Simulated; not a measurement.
# The cost of calculations on C3H8BZn

C3H8BZn has 13 atoms, and is taken here with a charge of +1 and with spin multiplicity 1. A run at the r²SCAN-D4/def2-SVP level (127 basis functions) took 3.6 s, on 2 threads of an Arm Neoverse V1. Every run below took under ten seconds.

Neighbour distances include: Zn–C 2.15 Å, C–C 1.49 to 1.52 Å, B–C 1.55 Å, C–H 1.09 to 1.10 Å. Single points, run with an electronic-structure code. Each run used 2 threads of an Arm Neoverse V1.

| Method | Basis | Energy (hartree) | Wall time | Notes |
| --- | --- | --- | --- | --- |
| r²SCAN-D4 | def2-SVP (127 functions) | −1922.58329 | 3.6 s | no search from other starts |
| HF | STO-3G (46 functions) | −1898.34358 | 1.2 s |  |

No cost ratio is given, since the runs differ in settings.

The r²SCAN-D4/def2-SVP run was launched with `dft run input.yaml --threads 2 --pin off --max-ram 4350MiB --events-out events.jsonl --progress --plain --runs-dir runs`.

Each time is the wall time of a single run on a shared host, where other jobs can slow it. The program was a development build of December 2026, and later builds may differ in speed. Unless noted, its times include a search for a lower state from other starts. Results belong to these settings; their convergence is not shown here.
